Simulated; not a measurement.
# How long does BHLYP take for C2H3NO2?

C2H3NO2 has 8 atoms, and is taken here with a charge of +1 and with spin multiplicity 2. A run at the BHLYP-D3(BJ)/def2-TZVPD level (218 basis functions) took 50 s, on 2 threads of an Arm Neoverse N1. Every run below took under a minute.

Neighbour distances include: C–O 1.35 to 1.37 Å, C–N 1.23 Å, C–C 1.31 Å, O–H 0.96 Å. Single points, computed with an electronic-structure code. Settings: unrestricted. Each run used 2 threads of an Arm Neoverse N1.

| Method | Basis | Energy (hartree) | Wall time | Notes |
| --- | --- | --- | --- | --- |
| BHLYP-D3(BJ) | def2-TZVPD (218 functions) | −282.95097 | 50 s | scalar-relativistic |
| revPBE0 | def2-TZVP (173 functions) | −282.81484 | 8.5 s | also forces |

No cost ratio is given, since the runs differ in settings.

The BHLYP-D3(BJ)/def2-TZVPD run was launched with `dft run in.yaml --threads 2 --pin off --events-out ev --progress --plain --max-ram 4352MiB`.

Times are wall-clock times, each measured once on a host shared with other jobs, which makes it rough. The times of the program are those of a development build of December 2026. Unless noted, its times include a search for a lower state from other starts. Results belong to these settings; their convergence is not shown here.
